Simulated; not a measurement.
# How long does RPA@PBE take for CoCl3?

CoCl3 has 4 atoms, and is taken here as neutral and with spin multiplicity 3, which need not be its ground state. A run at the RPA@PBE/def2-TZVP level (156 basis functions) took 8.5 s, on 4 threads of an Arm Neoverse V2, building on an earlier run. Every run below took under a minute.

Neighbour distances: Co–Cl 2.10 Å. Single points, run with an electronic-structure code. Settings: unrestricted; no search from other starts. Hardware for each run: 4 threads of an Arm Neoverse V2.

| Method | Basis | Energy (hartree) | Correlation energy (hartree) | Wall time | Notes |
| --- | --- | --- | --- | --- | --- |
| BLYP-D4 | def2-TZVP (156 functions) | −2763.61623 | – | 7.5 s | started from an earlier run |
| PBE-D4 | def2-TZVP (156 functions) | −2762.73895 | – | 8.0 s | started from an earlier run |
| r²SCAN-D4 | def2-TZVP (156 functions) | −2763.42391 | – | 23 s | started from an earlier run |
| HF | 6-31G (66 functions) | −2759.66308 | – | 1.3 s |  |
| HSE06-D4 | def2-TZVP (156 functions) | −2762.78945 | – | 11 s | started from an earlier run |
| PBE0-D4 | def2-TZVP (156 functions) | −2762.81729 | – | 11 s | started from an earlier run |
| r²SCANh-D4 | def2-TZVP (156 functions) | −2763.38890 | – | 27 s | started from an earlier run |
| PBE-QIDH | def2-TZVP (156 functions) | −2762.35398 | – | 17 s | 20 frozen orbitals; started from an earlier run |
| RPA@PBE | def2-TZVP (156 functions) | −2761.55732 | −1.79798 | 8.5 s | 20 frozen orbitals; started from an earlier run |

No ratio to PBE-D4/def2-TZVP is drawn for the higher levels, because of a start from an earlier run. ⟨S²⟩ of the unrestricted determinant reaches 2.97, against 2.00 for a pure spin state.

The RPA@PBE/def2-TZVP run was launched with `dft run in.yaml --threads 4 --pin off --events-out ev --progress --plain --max-ram 3916MiB`.

Each time is the wall time of a single run on a host shared with other jobs, which makes it rough. The program was a development build of December 2026, and later builds may differ in speed. The results hold for the settings shown, and need not be converged.
